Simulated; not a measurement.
# How long does CCSD(T) take for C5H10O?

C5H10O (SMILES CC(C)(C)C=O) has 16 atoms, and is taken here as neutral and with spin multiplicity 1. A run at the CCSD(T)/def2-TZVPP level (326 basis functions) needed 21 s, on one NVIDIA H100 GPU and 2 threads of an AMD EPYC 7R13 (Zen 3). Every run below took under five minutes.

Neighbour distances: C–O 1.20 Å, C–C 1.51 to 1.53 Å, C–H 1.09 to 1.12 Å. Single points, computed with an electronic-structure code. Each one ran with one NVIDIA H100 GPU and 2 threads of an AMD EPYC 7R13 (Zen 3).

| Method | Basis | Energy (hartree) | Correlation energy (hartree) | HOMO–LUMO gap (eV) | Dipole (D) | Wall time | Notes |
| --- | --- | --- | --- | --- | --- | --- | --- |
| LDA | def2-TZVPP (326 functions) | −269.47869 | – | 3.81 | – | 9.5 s |  |
| revPBE-D4 | def2-TZVPP (326 functions) | −271.83242 | – | 3.99 | – | 11 s |  |
| B97M-V | def2-TZVPP (326 functions) | −271.86428 | – | 4.76 | – | 12 s |  |
| r²SCAN-D4 | ANO-RCC-VTZP (320 functions) | −271.85870 | – | – | 2.80 | 83 s | also forces |
| HSE06-D4 | def2-TZVPP (326 functions) | −271.54702 | – | 5.90 | – | 12 s |  |
| PBE0-D4 | def2-TZVPP (326 functions) | −271.56362 | – | 6.70 | – | 8.5 s |  |
| ωB97X-V | def2-TZVPP (326 functions) | −271.80065 | – | 11.54 | – | 11 s |  |
| B2PLYP | def2-TZVPP (326 functions) | −271.64214 | – | – | – | 8.0 s | 6 frozen orbitals |
| MP2 | def2-QZVPP (642 functions) | −271.30585 | −1.16564 | – | – | 12 s | 6 frozen orbitals |
| RPA@PBE | def2-TZVPP (326 functions) | −271.85836 | −1.79184 | – | – | 8.5 s | 6 frozen orbitals |
| CCSD(T) | def2-TZVPP (326 functions) | −271.31743 | −1.18967 | – | – | 21 s | 6 frozen orbitals |

No ratio to LDA/def2-TZVPP is drawn for the higher levels, because of different settings or a GPU on a shared host. A busy host probably lengthened several of these runs.

Neighbour distances at the start: C–O 1.21 Å, C–C 1.53 to 1.54 Å, C–H 1.11 to 1.14 Å. Geometry optimisations, computed with an electronic-structure code.

| Method | Basis | Energy (hartree) | Dipole (D) | Wall time | Hardware |
| --- | --- | --- | --- | --- | --- |
| PBE-D4 | def2-SVP (134 functions) | −271.22888 | 2.46 | 9.2 s | 4 threads, Intel Xeon Platinum 8259CL (Cascade Lake) |
| r²SCAN-D4 | def2-TZVP (246 functions) | −271.71695 | 2.76 | 35 s | 4 threads, Arm Neoverse V2 |
| B3LYP-D4 | def2-TZVP (246 functions) | −271.90358 | 2.79 | 28 s | 4 threads, Arm Neoverse V2 |

No ratio to PBE-D4/def2-SVP is drawn for r²SCAN-D4/def2-TZVP or B3LYP-D4/def2-TZVP, since the runs differ in hardware and settings.

The CCSD(T)/def2-TZVPP run was launched with `dft run in.yaml --threads 2 --pin off --events-out ev --progress --plain --max-ram 32768MiB --backend cuda --devices 0, --max-vram 18GiB`.

Each time is the wall time of a single run on a host shared with other jobs, which makes it rough. Other jobs may have used the GPU too. The times of the program are those of a development build of December 2026. Unless noted, its times include a search for a lower state from other starts. The results hold for the settings shown, and need not be converged.
